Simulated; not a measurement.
# C4H11AlSi at 2 levels of theory: results, times and hardware

C4H11AlSi (SMILES C=C[CH]([SiH3])[AlH][CH3]) has 17 atoms, and is taken here as neutral and with spin multiplicity 1. A run at the r²SCAN-D4/def2-SVP level (147 basis functions) finished in 6.9 s, on 2 threads of an Intel Xeon at 2.5 GHz (Skylake/Cascade Lake). Every run below took under ten seconds.

Neighbour distances include: Si–C 1.91 Å, Al–C 1.99 to 2.02 Å, C–C 1.33 to 1.48 Å, Si–H 1.47 Å. Single points, computed with an electronic-structure code. Hardware for each run: 2 threads of an Intel Xeon at 2.5 GHz (Skylake/Cascade Lake).

| Method | Basis | Energy (hartree) | HOMO–LUMO gap (eV) | Wall time | Notes |
| --- | --- | --- | --- | --- | --- |
| r²SCAN-D4 | def2-SVP (147 functions) | −690.49535 | 3.85 | 6.9 s | no search from other starts |
| HF | STO-3G (49 functions) | −680.63113 | – | 0.98 s |  |

No ratio is drawn from the two times, since the runs differ in settings.

The r²SCAN-D4/def2-SVP run was launched with `dft run input.yaml --threads 2 --pin off --max-ram 5220MiB --events-out events.jsonl --progress --plain --runs-dir runs`.

Each time is the wall time of a single run on a host shared with other jobs, which makes it rough. The times of the program are those of a development build of December 2026. Unless noted, its times include a search for a lower state from other starts. Results belong to these settings; their convergence is not shown here.
